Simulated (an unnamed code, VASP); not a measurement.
The cost of calculations on RbCl

The system is a crystal of composition RbCl. A run at the G₀W₀@PBE level (2 atoms, 4×4×4 k mesh) took 34 s in the unnamed code, on one NVIDIA H100 GPU and 2 threads of an AMD EPYC 7R13 (Zen 3).

Cell: 2 atoms, space group Fm-3m, edges of 4.675 Å, angles of 60°, 36.13 Å³ per atom. Single points, run with the unnamed code. Settings: no spin polarisation.

Method      Basis                               k mesh  Gap (eV)  Pressure (GPa)  Correlation energy (eV/atom)  Wall time  Hardware                                            Notes
PBE         PAW, 420 eV                         4×4×4   4.96      0.6             –                             0.39 s     4 threads, Arm Neoverse V1                          also forces, stress and fields on a grid
PBEsol      PAW, 420 eV                         4×4×4   4.81      −0.5            –                             0.41 s     4 threads, Arm Neoverse V1                          also forces and stress
r²SCAN      PAW, 500 eV                         6×6×6   5.56      0.0             –                             1.4 s      4 threads, Arm Neoverse V1                          also forces, stress and bands on a path
HSE06       PAW, 420 eV                         4×4×4   6.25      0.3             –                             5.4 s      4 threads, Arm Neoverse V1                          also forces and stress
PBE0        PAW, 420 eV                         4×4×4   6.99      0.3             –                             45 s       1 × NVIDIA H100 + 2 threads, AMD EPYC 7R13 (Zen 3)  also forces, stress, bands on a path and fields on a grid
RPA@PBE     norm-conserving potentials, 789 eV  4×4×4   –         –               −11.915                       7.6 min    1 × NVIDIA H100 + 2 threads, AMD EPYC 7R13 (Zen 3)  response to 395 eV, extrapolated; also fields on a grid
G₀W₀@HSE06  PAW, 420 eV                         4×4×4   8.33      –               –                             59 s       1 × NVIDIA H100 + 2 threads, AMD EPYC 7R13 (Zen 3)  535 empty bands; screening to 220 eV; contour deformation
G₀W₀@PBE    PAW, 420 eV                         4×4×4   7.77      –               –                             34 s       1 × NVIDIA H100 + 2 threads, AMD EPYC 7R13 (Zen 3)  983 empty bands; screening to 300 eV; contour deformation
G₀W₀@PBE0   PAW, 420 eV                         4×4×4   8.55      –               –                             30 s       1 × NVIDIA H100 + 2 threads, AMD EPYC 7R13 (Zen 3)  535 empty bands; screening to 220 eV; contour deformation

No ratio to PBE is drawn for the higher levels, since the runs differ in hardware or settings. The gap is 1.29 eV wider with HSE06 than with PBE. The 8.33 eV of G₀W₀@HSE06 is a quasiparticle gap; its starting point has 6.25 eV.

Starting cell: 2 atoms, space group Fm-3m, edges of 4.630 Å, angles of 60°, 35.09 Å³ per atom. Relaxations of cell and atoms, run with VASP 6.6.1. Settings: no spin polarisation.

Method  Basis                    k mesh  Relaxed volume (Å³/atom)  Gap (eV)  Hardware
PBE     PAW (Cl, Rb_sv), 500 eV  8×8×8   37.55                     4.83      1 MPI rank, AMD EPYC 9R45 (Zen 5)
r²SCAN  PAW (Cl, Rb_sv), 550 eV  8×8×8   36.21                     5.55      1 MPI rank, AMD EPYC 9R45 (Zen 5)
HSE06   PAW (Cl, Rb_sv), 500 eV  4×4×4   36.91                     6.18      1 × NVIDIA H100 + 1 MPI rank, AMD EPYC 7R13 (Zen 3)

Each step of the HSE06 (VASP) run was launched with:
    mpirun -np 1 vasp_std > vasp.out

Times are wall-clock times, each measured once on a host shared with other jobs, which makes it rough. Other jobs may have used the GPU too. The times of the unnamed code are those of a development build of December 2026. Gaps are read on the k mesh, which can miss the band edges. The results hold for the settings shown, and need not be converged.
